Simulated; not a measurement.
The cost of calculations on CHAlO

CHAlO has 4 atoms, and is taken here with a charge of +1 and with spin multiplicity 2. A run at the r²SCAN-D4/def2-SVP level (51 basis functions) finished in 1.6 s, on 2 threads of an Arm Neoverse V1. Every run below took under ten seconds.

Neighbour distances: Al–O 2.28 Å, Al–C 2.03 Å, C–O 1.26 Å, O–H 0.99 Å. Single points, run with an electronic-structure code. Settings: unrestricted. Hardware for each run: 2 threads of an Arm Neoverse V1.

Method     Basis                    Energy (hartree)  Wall time  Notes
r²SCAN-D4  def2-SVP (51 functions)  −355.68155        1.6 s      no search from other starts
HF         STO-3G (20 functions)    −350.57766        0.20 s

No ratio is drawn from the two times, since the runs differ in settings.

The r²SCAN-D4/def2-SVP run was launched with:
    dft run input.yaml --threads 2 --pin off --max-ram 4350MiB --events-out events.jsonl --progress --plain --runs-dir runs

Times are wall-clock times, each measured once on a host shared with other jobs, which makes it rough. The times of the program are those of a development build of December 2026. Unless noted, its times include a search for a lower state from other starts. The results hold for the settings shown, and need not be converged.
